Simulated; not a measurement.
# What r²SCAN and CCSD(T) cost for BGeSi3H11

BGeSi3H11 (SMILES B[SiH2][SiH2][SiH2][GeH3]) has 16 atoms, and is taken here as neutral and with spin multiplicity 1. A run at the CCSD(T)/def2-SVP level (155 basis functions) needed 72 s, on 2 threads of an Intel Xeon at 2.5 GHz (Skylake/Cascade Lake). Every run below took under five minutes.

Neighbour distances include: Ge–Si 2.40 Å, Si–Si 2.36 to 2.38 Å, B–Si 2.00 Å, Ge–H 1.54 Å. Single points, computed with an electronic-structure code. Each run used 2 threads of an Intel Xeon at 2.5 GHz (Skylake/Cascade Lake).
- MP2 (def2-TZVPP, 359 functions; 25 frozen orbitals): 43 s; energy −2973.99575 hartree, correlation energy −0.74219 hartree
- CCSD(T) (def2-SVP, 155 functions; 25 frozen orbitals): 72 s; energy −2973.38612 hartree, correlation energy −0.73073 hartree

No ratio is drawn from the two times, since the runs differ in settings.

Another geometry was used too. Neighbour distances include: Ge–Si 2.34 Å, Si–Si 2.33 to 2.35 Å, B–Si 1.93 Å, Ge–H 1.50 Å. Single point, run with an electronic-structure code. Settings: def2-SVP (155 functions); no search from other starts. r²SCAN-D4 took 5.7 s on 2 threads of an Intel Xeon at 2.5 GHz (Skylake/Cascade Lake). Result: energy −2976.22925 hartree, HOMO–LUMO gap 3.94 eV.

The CCSD(T)/def2-SVP run was launched with `dft run input.yaml --threads 2 --pin off --max-ram 5220MiB --events-out events.jsonl --progress --plain --runs-dir runs`.

Each time is the wall time of a single run on a shared host, where other jobs can slow it. The times of the program are those of a development build of December 2026. Unless noted, its times include a search for a lower state from other starts. The results hold for the settings shown, and need not be converged.
